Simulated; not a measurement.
# How long does r²SCAN take for Mg2BeS3?

The system is a crystal of composition Mg2BeS3. A run at the r²SCAN level (12 atoms, 4×4×4 k mesh) took 44 s, on 1 thread of an Intel Xeon Platinum 8259CL (Cascade Lake).

Cell: 12 atoms, space group Cmc2_1, edges of 6.694, 6.694 and 6.134 Å, angles of 90°, 90° and 60°, 19.83 Å³ per atom. Single points, run with an electronic-structure code. Settings: a 4×4×4 k mesh; no spin polarisation. Each run used 1 thread of an Intel Xeon Platinum 8259CL (Cascade Lake).
- PBE (plane waves to 420 eV with PAW; started from an earlier run; also analysis of states): 44 s; gap 3.74 eV
- r²SCAN (plane waves to 500 eV with PAW; also forces and stress): 44 s; gap 4.43 eV, pressure −0.9 GPa, largest force 0.098 eV/Å

No cost ratio is given, since the runs differ in settings.

The r²SCAN run was launched with `dft run input.yaml --threads 1 --pin off --max-ram 2560MiB --backend cpu --events-out ev --progress --plain --runs-dir out`.

Each time is the wall time of a single run on a shared host, where other jobs can slow it. The times of the program are those of a development build of December 2026. Gaps are read on the k mesh, which can miss the band edges. The results hold for the settings shown, and need not be converged.
